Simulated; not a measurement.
# CH5FGeOSi at 2 levels of theory: results, times and hardware

CH5FGeOSi has 10 atoms, and is taken here with a charge of +1 and with spin multiplicity 2. A run at the B97/pcseg-2 level (237 basis functions) needed 27 s, on 4 threads of an Arm Neoverse V1. Every run below took under a minute.

Neighbour distances include: Ge–C 1.97 Å, Si–O 1.68 Å, Si–C 1.83 Å, C–F 1.37 Å. Single points, run with an electronic-structure code. Each one ran with 4 threads of an Arm Neoverse V1.
- revPBE-D4 (def2-TZVP, 208 functions; unrestricted): 6.0 s; energy −2582.13800 hartree
- B97 (pcseg-2, 237 functions; restricted open-shell; also forces): 27 s; energy −2582.23029 hartree

No ratio is drawn from the two times, since the runs differ in settings.

The B97/pcseg-2 run was launched with `dft run in.yaml --threads 4 --pin off --events-out ev --progress --plain --max-ram 10444MiB`.

Times are wall-clock times, each measured once on a host shared with other jobs, which makes it rough. The program was a development build of December 2026, and later builds may differ in speed. Unless noted, its times include a search for a lower state from other starts. Results belong to these settings; their convergence is not shown here.
